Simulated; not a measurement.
# What PBE and PBE0 cost for Ca2Cl2

Ca2Cl2 has 4 atoms, and is taken here as neutral and with spin multiplicity 3, which need not be its ground state. A run at the PBE0-D4/def2-TZVP level (146 basis functions) needed 4.4 s, on 4 threads of an Arm Neoverse V1.

Neighbour distances: Ca–Ca 3.77 Å, Ca–Cl 2.59 Å. Single points, computed with an electronic-structure code. Settings: def2-TZVP (146 functions); unrestricted; no search from other starts. Each one ran with 4 threads of an Arm Neoverse V1.
- PBE-D4 (started from an earlier run): 2.5 s; energy −2274.95936 hartree
- r²SCAN-D4 (started from an earlier run): 7.5 s; energy −2275.64982 hartree
- PBE0-D4: 4.4 s; energy −2275.12733 hartree

No ratio to PBE-D4 is drawn for r²SCAN-D4 or PBE0-D4, because of different settings or a start from an earlier run.

The PBE0-D4 run was launched with `dft run in.yaml --threads 4 --pin off --events-out ev --progress --plain --max-ram 3916MiB`.

Each time is the wall time of a single run on a host shared with other jobs, which makes it rough. The times of the program are those of a development build of December 2026. Results belong to these settings; their convergence is not shown here.
